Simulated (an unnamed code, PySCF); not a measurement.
What PBE cost for CH7O2PSi2

CH7O2PSi2 (SMILES O=C(O)[SiH]([SiH3])P) has 13 atoms, and is taken here as neutral and with spin multiplicity 1. A run at the CCSD(T)/def2-SVP level (131 basis functions) finished in the unnamed code.

Neighbour distances include: Si–P 2.26 Å, Si–Si 2.34 Å, Si–C 1.93 Å, C–O 1.20 to 1.34 Å. NMR calculations, computed with PySCF 2.14.0 (with in-house routines). Settings: pcSseg-1 (158 functions); density fitting.

Method  Mean C shielding (ppm)  Mean H shielding (ppm)  HOMO–LUMO gap (eV)  Wall time  Hardware
OPBE    14.9                    27.49                   4.66                22 s       1 thread, Arm Neoverse V1
PBE     1.9                     27.47                   4.61                21 s       1 thread, Arm Neoverse V1
B3LYP   −5.2                    27.78                   6.50                13 s       1 thread, Arm Neoverse V1
PBE0    0.9                     27.57                   6.95                16 s       1 thread, Arm Neoverse V2

At the same numerical settings on the same kind of machine, B3LYP took about 0.64 times as long as PBE. A ratio under one can come from fewer iterations or a quieter host. No ratio to PBE is drawn for PBE0, since the runs differ in hardware.

Another geometry was used too. Neighbour distances include: Si–P 2.28 Å, Si–Si 2.34 Å, Si–C 1.94 Å, C–O 1.21 to 1.35 Å. Single points, computed with the unnamed code. Each run used 4 threads of an Arm Neoverse V2.

Method   Basis                       Energy (hartree)  Correlation energy (hartree)  Notes
MP2      def2-TZVPP (317 functions)  −1111.42376       −1.02562                      18 frozen orbitals
CCSD(T)  def2-SVP (131 functions)    −1110.75122       −0.90783                      18 frozen orbitals

Another geometry was used too. Neighbour distances include: Si–P 2.24 Å, Si–Si 2.34 Å, Si–C 1.92 Å, C–O 1.20 to 1.34 Å. Single point, run with the unnamed code. Settings: def2-SVP (131 functions); no search from other starts. r²SCAN-D4 result: energy −1112.50065 hartree.

The CCSD(T)/def2-SVP run was launched with:
    dft run input.yaml --threads 4 --pin off --max-ram 7830MiB --events-out events.jsonl --progress --plain --runs-dir runs

Each time is the wall time of a single run on a host shared with other jobs, which makes it rough. The results hold for the settings shown, and need not be converged.
